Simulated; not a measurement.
# How long does r²SCAN take for Al2Cl2F4?

Al2Cl2F4 has 8 atoms, and is taken here as neutral and with spin multiplicity 1. A run at the r²SCAN-D4/def2-SVP level (128 basis functions) needed 4.8 s, on 2 threads of an Arm Neoverse V1.

Neighbour distances: Al–Cl 2.03 to 2.26 Å, Al–Al 2.65 Å, Al–F 1.64 to 1.65 Å. No bond of normal length joins Al2Cl2F3 and F, which come within 2.07 Å. Single points, computed with an electronic-structure code. Each run used 2 threads of an Arm Neoverse V1.
- r²SCAN-D4 (def2-SVP, 128 functions; no search from other starts): 4.8 s; energy −1803.81118 hartree, HOMO–LUMO gap 1.22 eV
- HF (STO-3G, 56 functions): 0.52 s; energy −1779.33453 hartree

No ratio is drawn from the two times, since the runs differ in settings.

The r²SCAN-D4/def2-SVP run was launched with `dft run input.yaml --threads 2 --pin off --max-ram 6090MiB --events-out events.jsonl --progress --plain --runs-dir runs`.

Each time is the wall time of a single run on a host shared with other jobs, which makes it rough. The program was a development build of December 2026, and later builds may differ in speed. Unless noted, its times include a search for a lower state from other starts. The results hold for the settings shown, and need not be converged.
